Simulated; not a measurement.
# The cost of calculations on CH10GeSSi2

CH10GeSSi2 (SMILES CS[SiH2][SiH2][GeH3]) has 15 atoms, and is taken here as neutral and with spin multiplicity 1. A run at the r²SCAN-D4/def2-SVP level (150 basis functions) finished in 3.9 s, on 4 threads of an Arm Neoverse N1.

Neighbour distances include: Ge–Si 2.35 Å, Si–S 2.15 Å, Si–Si 2.33 Å, C–S 1.82 Å. Single points, run with an electronic-structure code. Each one ran with 4 threads of an Arm Neoverse N1.
- r²SCAN-D4 (def2-SVP, 150 functions; no search from other starts): 3.9 s; energy −3097.60272 hartree
- HF (STO-3G, 60 functions): 0.44 s; energy −3059.43854 hartree

No cost ratio is given, since the runs differ in settings.

The r²SCAN-D4/def2-SVP run was launched with `dft run input.yaml --threads 4 --pin off --max-ram 7830MiB --events-out events.jsonl --progress --plain --runs-dir runs`.

Each time is the wall time of a single run on a host shared with other jobs, which makes it rough. The program was a development build of December 2026, and later builds may differ in speed. Unless noted, its times include a search for a lower state from other starts. The results hold for the settings shown, and need not be converged.
